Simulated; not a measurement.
# The cost of calculations on C3H5Na

C3H5Na has 9 atoms, and is taken here as neutral and with spin multiplicity 1. A run at the CCSD(T)/def2-TZVP level (155 basis functions) took 36 s, on 2 threads of an Arm Neoverse V1.

Neighbour distances: Na–C 2.40 to 2.47 Å, C–C 1.40 Å, C–H 1.09 to 1.10 Å. Single points, run with an electronic-structure code. Hardware for each run: 2 threads of an Arm Neoverse V1.

| Method | Basis | Energy (hartree) | Correlation energy (hartree) | HOMO–LUMO gap (eV) | Dipole (D) | Wall time | Notes |
| --- | --- | --- | --- | --- | --- | --- | --- |
| PBE0 | def2-TZVPD (191 functions) | −279.36924 | – | 2.74 | 6.09 | 5.4 s | also forces |
| CCSD(T) | def2-TZVP (155 functions) | −279.08812 | −0.73413 | – | – | 36 s | 4 frozen orbitals |

No cost ratio is given, since the runs differ in settings.

The CCSD(T)/def2-TZVP run was launched with `dft run input.yaml --threads 2 --pin off --max-ram 4350MiB --events-out events.jsonl --progress --plain --runs-dir runs`.

Each time is the wall time of a single run on a shared host, where other jobs can slow it. The program was a development build of December 2026, and later builds may differ in speed. Unless noted, its times include a search for a lower state from other starts. The results hold for the settings shown, and need not be converged.
